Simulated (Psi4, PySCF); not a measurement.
# The cost of calculations on C5H6

C5H6 (SMILES C1=CC2CC12) has 11 atoms, and is taken here as neutral and with spin multiplicity 3, which need not be its ground state.

Neighbour distances: C–C 1.34 to 1.51 Å, C–H 1.08 to 1.09 Å. Single points, computed with Psi4 1.11. Settings: 6-31G* (82 functions); unrestricted.

| Method | Energy (hartree) | Correlation energy (hartree) | Dipole (D) | Wall time | Hardware | Notes |
| --- | --- | --- | --- | --- | --- | --- |
| PBE | −193.62869 | – | 0.77 | 42 s | 1 thread, Intel Xeon Platinum 8488C (Sapphire Rapids) | also forces |
| r²SCAN | −193.77442 | – | 0.62 | 71 s | 1 thread, AMD EPYC 9R45 (Zen 5) | also forces |
| HF | −192.60826 | – | 0.30 | 4.5 s | 1 thread, Intel Xeon 6975P-C (Granite Rapids) | also forces |
| B3LYP | −193.88834 | – | 0.68 | 32 s | 1 thread, Intel Xeon 6975P-C (Granite Rapids) | also forces |
| HSE06 | −193.67785 | – | 0.64 | 63 s | 1 thread, Intel Xeon 6975P-C (Granite Rapids) | also forces |
| PBE0 | −193.66205 | – | 0.64 | 26 s | 1 thread, AMD EPYC 9R45 (Zen 5) |  |
| B2PLYP | −193.64925 | – | – | 36 s | 1 thread, Intel Xeon Platinum 8488C (Sapphire Rapids) | 5 frozen orbitals; density fitting for correlation |
| MP2 | −193.19792 | −0.58966 | – | 4.2 s | 1 thread, Intel Xeon 6975P-C (Granite Rapids) | 5 frozen orbitals |
| MP3 | −193.23689 | −0.62863 | – | 11 s | 1 thread, Intel Xeon Platinum 8488C (Sapphire Rapids) | 5 frozen orbitals |
| CCSD | −193.24814 | −0.63989 | – | 41 s | 1 thread, Intel Xeon 6975P-C (Granite Rapids) | 5 frozen orbitals |

At the same numerical settings on the same kind of machine, CCSD took about 9.8 times as long as MP2. No ratio to MP2 is drawn for MP3, since the runs differ in hardware. MP2 gives 92 % of the correlation energy of CCSD.

Another geometry was used too. Neighbour distances: C–C 1.33 to 1.51 Å, C–H 1.07 to 1.08 Å. Single points, computed with PySCF 2.14.0. Settings: 6-31G* (82 functions); unrestricted. Each run used 1 thread of an Arm Neoverse V2.

| Method | Energy (hartree) | Correlation energy (hartree) | Dipole (D) | Notes |
| --- | --- | --- | --- | --- |
| PBE | −193.62577 | – | 0.71 |  |
| r²SCAN | −193.77185 | – | 0.58 |  |
| PBE0 | −193.65965 | – | 0.59 |  |
| CCSD(T) | −193.26788 | −0.66176 | – | 5 frozen orbitals |

The CCSD(T) run was launched with `OMP_NUM_THREADS=1 python input.py`.

Times are wall-clock times, each measured once on a host shared with other jobs, which makes it rough. Results belong to these settings; their convergence is not shown here.
